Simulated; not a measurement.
# How long does PBE0 take for C5H8GeSi?

C5H8GeSi (SMILES C#[C][GeH2][C]#C[SiH2]C) has 15 atoms, and is taken here as neutral and with spin multiplicity 3, which need not be its ground state. A run at the PBE0/def2-SVPD level (226 basis functions) finished in 95 s, on 4 threads of an Arm Neoverse V1. Every run below took under five minutes.

Neighbour distances include: Ge–C 1.90 Å, Si–C 1.84 to 1.87 Å, C–C 1.22 to 1.23 Å, Ge–H 1.53 Å. Single point, run with an electronic-structure code. Settings: def2-SVPD (226 functions); unrestricted. PBE0 took 95 s on 4 threads of an Arm Neoverse V1. Result: energy −2560.43541 hartree.

Another geometry was used too. Neighbour distances include: Ge–C 1.90 Å, Si–C 1.85 to 1.90 Å, C–C 1.20 to 1.21 Å, Ge–H 1.50 Å. Single point, run with an electronic-structure code. Settings: def2-SVP (160 functions); unrestricted; no search from other starts. r²SCAN-D4 took 10 s on 4 threads of an Arm Neoverse V1. Result: energy −2560.89490 hartree.

The PBE0/def2-SVPD run was launched with `dft run input.yaml --threads 4 --pin off --max-ram 7830MiB --events-out events.jsonl --progress --plain --runs-dir runs`.

Each time is the wall time of a single run on a shared host, where other jobs can slow it. The program was a development build of December 2026, and later builds may differ in speed. Unless noted, its times include a search for a lower state from other starts. Results belong to these settings; their convergence is not shown here.
